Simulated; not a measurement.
# How long does MP2 take for Sn2Ge2?

Sn2Ge2 has 4 atoms, and is taken here as neutral and with spin multiplicity 3, which need not be its ground state. A run at the MP2/def2-TZVP level (196 basis functions) needed 23 s, on 2 threads of an AMD EPYC 7R13 (Zen 3), building on an earlier run. Every run below took under a minute.

Neighbour distances: Sn–Sn 2.86 Å, Sn–Ge 2.61 to 2.92 Å, Ge–Ge 2.36 Å. Single points, computed with an electronic-structure code. Settings: unrestricted; no search from other starts. Each one ran with 2 threads of an AMD EPYC 7R13 (Zen 3).

| Method | Basis | Energy (hartree) | Correlation energy (hartree) | Wall time | Notes |
| --- | --- | --- | --- | --- | --- |
| LDA | def2-TZVP (196 functions) | −4575.71322 | – | 3.7 s | core potential; started from an earlier run |
| PBE-D4 | def2-TZVP (196 functions) | −4582.05718 | – | 6.5 s | core potential; started from an earlier run |
| r²SCAN-D4 | def2-TZVP (196 functions) | −4582.81075 | – | 16 s | core potential; started from an earlier run |
| HF | STO-3G (90 functions) | −16030.04133 | – | 8.0 s |  |
| PBE0-D4 | def2-TZVP (196 functions) | −4582.16026 | – | 16 s | core potential; started from an earlier run |
| MP2 | def2-TZVP (196 functions) | −4578.54650 | −1.08126 | 23 s | 26 frozen orbitals; core potential; started from an earlier run |

No ratio to PBE-D4/def2-TZVP is drawn for r²SCAN-D4/def2-TZVP, PBE0-D4/def2-TZVP or MP2/def2-TZVP, because of a start from an earlier run. ⟨S²⟩ of the unrestricted determinant reaches 2.71, against 2.00 for a pure spin state.

The MP2/def2-TZVP run was launched with `dft run in.yaml --threads 2 --pin off --events-out ev --progress --plain --max-ram 32768MiB --backend cpu`.

Each time is the wall time of a single run on a host shared with other jobs, which makes it rough. The program was a development build of December 2026, and later builds may differ in speed. The results hold for the settings shown, and need not be converged.
